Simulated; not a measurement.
# How long does CCSD(T) take for C4H5FOSe?

C4H5FOSe (SMILES O=CC1(F)CC[Se]1) has 12 atoms, and is taken here as neutral and with spin multiplicity 1. A run at the CCSD(T)/def2-SVP level (141 basis functions) needed 44 s, on 4 threads of an Arm Neoverse V1. Every run below took under a minute.

Neighbour distances include: C–Se 2.00 to 2.03 Å, C–F 1.35 Å, C–O 1.20 Å, C–C 1.51 to 1.54 Å. Single points, run with an electronic-structure code. Hardware for each run: 4 threads of an Arm Neoverse V1.
- MP2 (def2-TZVPP, 304 functions; 15 frozen orbitals): 11 s; energy −2730.01605 hartree, correlation energy −1.40228 hartree
- CCSD(T) (def2-SVP, 141 functions; 15 frozen orbitals): 44 s; energy −2729.13569 hartree, correlation energy −1.21203 hartree

No ratio is drawn from the two times, since the runs differ in settings.

Another geometry was used too. Neighbour distances include: C–Se 1.99 to 2.04 Å, C–F 1.35 Å, C–O 1.20 Å, C–C 1.49 to 1.53 Å. Single point, computed with an electronic-structure code. Settings: def2-SVP (141 functions); no search from other starts. r²SCAN-D4 took 2.2 s on 4 threads of an Arm Neoverse V1. Result: energy −2731.29581 hartree.

The CCSD(T)/def2-SVP run was launched with `dft run input.yaml --threads 4 --pin off --max-ram 7830MiB --events-out events.jsonl --progress --plain --runs-dir runs`.

Each time is the wall time of a single run on a host shared with other jobs, which makes it rough. The program was a development build of December 2026, and later builds may differ in speed. Unless noted, its times include a search for a lower state from other starts. Results belong to these settings; their convergence is not shown here.
